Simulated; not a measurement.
# How long does PBE0 take for CH5BSb?

CH5BSb (SMILES C[B]=[SbH2+]) has 8 atoms, and is taken here with a charge of +1 and with spin multiplicity 3, which need not be its ground state. A run at the PBE0/def2-TZVPD level (175 basis functions) finished in 2.2 min, on 1 thread of an Intel Xeon at 2.5 GHz (Skylake/Cascade Lake).

Neighbour distances: B–Sb 2.23 Å, B–C 1.49 Å, Sb–H 1.75 Å, C–H 1.12 Å. Single point, run with an electronic-structure code. Settings: def2-TZVPD (175 functions); unrestricted; core potential. PBE0 took 2.2 min on 1 thread of an Intel Xeon at 2.5 GHz (Skylake/Cascade Lake). Result: energy −305.68025 hartree.

Another geometry was used too. Neighbour distances: B–Sb 2.14 Å, B–C 1.47 Å, Sb–H 1.68 Å, C–H 1.10 Å. Single point, run with an electronic-structure code. Settings: def2-SVP (79 functions); unrestricted; no search from other starts; core potential. r²SCAN-D4 took 14 s on 1 thread of an Intel Xeon at 2.5 GHz (Skylake/Cascade Lake). Result: energy −305.75892 hartree.

The PBE0/def2-TZVPD run was launched with `dft run input.yaml --threads 1 --pin off --max-ram 2610MiB --events-out events.jsonl --progress --plain --runs-dir runs`.

Each time is the wall time of a single run on a shared host, where other jobs can slow it. The program was a development build of December 2026, and later builds may differ in speed. Unless noted, its times include a search for a lower state from other starts. The results hold for the settings shown, and need not be converged.
